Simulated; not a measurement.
# C4H9F: results and run times by method

C4H9F has 14 atoms, and is taken here with a charge of +1 and with spin multiplicity 2. A run at the B97M-V/pcseg-2 level (276 basis functions) needed 74 s, on 4 threads of an AMD EPYC 7B13 (Zen 3). Every run below took under five minutes.

Neighbour distances: C–F 1.41 Å, C–C 1.51 Å, C–H 1.09 Å. Single points, computed with an electronic-structure code. Each one ran with 4 threads of an AMD EPYC 7B13 (Zen 3).

| Method | Basis | Energy (hartree) | Wall time | Notes |
| --- | --- | --- | --- | --- |
| B97M-V | pcseg-2 (276 functions) | −257.49119 | 74 s | restricted open-shell; scalar-relativistic |
| ωB97M-V | 6-31G* (88 functions) | −257.15335 | 55 s | unrestricted; also forces |

No ratio is drawn from the two times, since the runs differ in settings.

The B97M-V/pcseg-2 run was launched with `dft run in.yaml --threads 4 --pin off --events-out ev --progress --plain --max-ram 10444MiB`.

Each time is the wall time of a single run on a shared host, where other jobs can slow it. The program was a development build of December 2026, and later builds may differ in speed. Unless noted, its times include a search for a lower state from other starts. The results hold for the settings shown, and need not be converged.
